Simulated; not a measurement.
# The cost of calculations on C3H8AlK

C3H8AlK has 13 atoms, and is taken here as neutral and with spin multiplicity 1. A run at the r²SCAN-D4/def2-SVP level (124 basis functions) needed 5.1 s, on 2 threads of an Arm Neoverse N1. Every run below took under ten seconds.

Neighbour distances include: K–Al 3.07 Å, K–C 2.94 to 3.40 Å, Al–C 1.96 to 2.07 Å, C–C 1.53 to 1.60 Å. Single points, computed with an electronic-structure code. Hardware for each run: 2 threads of an Arm Neoverse N1.

| Method | Basis | Energy (hartree) | Wall time | Notes |
| --- | --- | --- | --- | --- |
| r²SCAN-D4 | def2-SVP (124 functions) | −961.06961 | 5.1 s | no search from other starts |
| HF | STO-3G (45 functions) | −948.88923 | 0.38 s |  |

No ratio is drawn from the two times, since the runs differ in settings.

The r²SCAN-D4/def2-SVP run was launched with `dft run input.yaml --threads 2 --pin off --max-ram 4350MiB --events-out events.jsonl --progress --plain --runs-dir runs`.

Times are wall-clock times, each measured once on a host shared with other jobs, which makes it rough. The program was a development build of December 2026, and later builds may differ in speed. Unless noted, its times include a search for a lower state from other starts. The results hold for the settings shown, and need not be converged.
